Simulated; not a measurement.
What r²SCAN and CCSD(T) cost for CH5B2Br

CH5B2Br (SMILES BB(C)Br) has 9 atoms, and is taken here as neutral and with spin multiplicity 1. A run at the CCSD(T)/def2-SVP level (99 basis functions) took 7.8 s, on 2 threads of an Arm Neoverse V1. Every run below took under ten seconds.

Neighbour distances include: B–Br 1.99 Å, B–C 1.55 Å, B–B 1.64 Å, C–H 1.11 to 1.12 Å. Single points, computed with an electronic-structure code. Hardware for each run: 2 threads of an Arm Neoverse V1.

Method   Basis                       Energy (hartree)  Correlation energy (hartree)  HOMO–LUMO gap (eV)  Dipole (D)  Wall time  Notes
PBE0     def2-TZVPD (213 functions)  −2664.57690       –                             6.53                1.86        7.8 s      also forces
MP2      def2-TZVPP (211 functions)  −2663.25110       −0.65230                      –                   –           4.8 s      12 frozen orbitals
CCSD(T)  def2-SVP (99 functions)     −2662.78549       −0.59858                      –                   –           7.8 s      12 frozen orbitals

No ratio to PBE0/def2-TZVPD is drawn for MP2/def2-TZVPP or CCSD(T)/def2-SVP, since the runs differ in settings.

Another geometry was used too. Neighbour distances include: B–Br 1.90 Å, B–C 1.58 Å, B–B 1.63 Å, C–H 1.09 Å. Single point, run with an electronic-structure code. Settings: def2-SVP (99 functions); no search from other starts. r²SCAN-D4 took 1.7 s on 2 threads of an Arm Neoverse V1. Result: energy −2664.51623 hartree.

The CCSD(T)/def2-SVP run was launched with:
    dft run input.yaml --threads 2 --pin off --max-ram 4350MiB --events-out events.jsonl --progress --plain --runs-dir runs

Times are wall-clock times, each measured once on a host shared with other jobs, which makes it rough. The times of the program are those of a development build of December 2026. Unless noted, its times include a search for a lower state from other starts. The results hold for the settings shown, and need not be converged.
